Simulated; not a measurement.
# GeSi2H5: results and run times by method

GeSi2H5 has 8 atoms, and is taken here with a charge of +1 and with spin multiplicity 1. A run at the r²SCAN-D4/def2-SVP level (93 basis functions) took 1.5 s, on 2 threads of an Intel Xeon Platinum 8259CL (Cascade Lake). Every run below took under ten seconds.

Neighbour distances: Ge–Si 2.48 Å, Si–Si 2.28 Å, Ge–H 1.66 Å, Si–H 1.47 Å. No bond of normal length joins GeSi2H3, H and H, which come within 0.81 Å. Single points, computed with an electronic-structure code. Each run used 2 threads of an Intel Xeon Platinum 8259CL (Cascade Lake).

| Method | Basis | Energy (hartree) | HOMO–LUMO gap (eV) | Wall time | Notes |
| --- | --- | --- | --- | --- | --- |
| r²SCAN-D4 | def2-SVP (93 functions) | −2658.06769 | 1.86 | 1.5 s | no search from other starts |
| HF | STO-3G (41 functions) | −2625.49938 | – | 0.30 s |  |

No ratio is drawn from the two times, since the runs differ in settings.

The r²SCAN-D4/def2-SVP run was launched with `dft run input.yaml --threads 2 --pin off --max-ram 4350MiB --events-out events.jsonl --progress --plain --runs-dir runs`.

Each time is the wall time of a single run on a shared host, where other jobs can slow it. The times of the program are those of a development build of December 2026. Unless noted, its times include a search for a lower state from other starts. Results belong to these settings; their convergence is not shown here.
